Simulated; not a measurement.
# Ga16N15 at 4 levels of theory: results, times and hardware

The system is a supercell of composition Ga16N15. A run at the HSE06 level (31 atoms, 1×1×1 shifted k mesh) needed 30 s, on one NVIDIA H100 GPU and 2 threads of an AMD EPYC 7R13 (Zen 3), building on an earlier run.

Cell: 31 atoms, edges of 6.437, 6.437 and 10.487 Å, angles of 90°, 90° and 120°, 12.14 Å³ per atom. Single points with forces, run with an electronic-structure code. Settings: a 1×1×1 shifted k mesh; spin-polarised; total moment held. Hardware for each run: one NVIDIA H100 GPU and 2 threads of an AMD EPYC 7R13 (Zen 3).
- LDA (plane waves to 420 eV with PAW (an earlier set)): 3.0 s; gap 0.37 eV, largest force 0.365 eV/Å, net moment 1.00 μB
- PBE (plane waves to 550 eV with PAW (an earlier set)): 2.3 s; gap 0.58 eV, largest force 0.017 eV/Å, net moment 1.00 μB
- r²SCAN (plane waves to 500 eV with PAW (an earlier set)): 2.7 s; gap 1.05 eV, largest force 0.271 eV/Å, net moment 1.00 μB
- HSE06 (plane waves to 420 eV with PAW (an earlier set); started from an earlier run; also populations, field gradients and analysis of states): 30 s; gap 1.55 eV, largest force 0.336 eV/Å, net moment 1.00 μB

No ratio to PBE is drawn for r²SCAN or HSE06, since the runs differ in settings. The gap is 1.18 eV wider with HSE06 than with LDA. At one k point in this cell, the results of HSE06 may be off.

Times are wall-clock times, each measured once on a host shared with other jobs, which makes it rough. Other jobs may have used the GPU too. The program was a development build of December 2026, and later builds may differ in speed. With spin, its times can include a search for a lower state. Gaps lie between the cell's highest filled and lowest empty level on the k mesh. The 1×1×1 mesh is coarse, and a denser one would cost more. Results belong to these settings; their convergence is not shown here.
